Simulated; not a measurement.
The cost of calculations on CaCuF4

The system is a crystal of composition CaCuF4. A relaxation of cell and atoms at the r²SCAN level (12 atoms, 6×6×6 k mesh) took 20 s, on 4 threads of an AMD EPYC 9R45 (Zen 5). Every run below took under five minutes.

Starting cell: 12 atoms, space group I4/mcm, edges of 6.409 Å, angles of 130.4°, 130.4° and 72.8°, 12.43 Å³ per atom. Relaxations of cell and atoms, run with an electronic-structure code.

Method  Basis                         k mesh  Relaxed volume (Å³/atom)  Gap (eV)  Net moment (μB)  Wall time  Hardware                          Notes
PBE     PAW, 420 eV                   4×4×4   13.08                     1.17      2.00             2.3 min    1 thread, Arm Neoverse V1         spin-polarised; also populations
r²SCAN  PAW (an earlier set), 500 eV  6×6×6   12.48                     none      –                20 s       4 threads, AMD EPYC 9R45 (Zen 5)  no spin polarisation

No cost ratio is given, since the runs differ in hardware and settings.

The r²SCAN run was launched with:
    dft run input.yaml --threads 4 --pin off --max-ram 10240MiB --backend cpu --events-out ev --progress --plain --runs-dir out

Each time is the wall time of a single run on a host shared with other jobs, which makes it rough. The times of the program are those of a development build of December 2026. Gaps are read on the k mesh, which can miss the band edges. The results hold for the settings shown, and need not be converged.
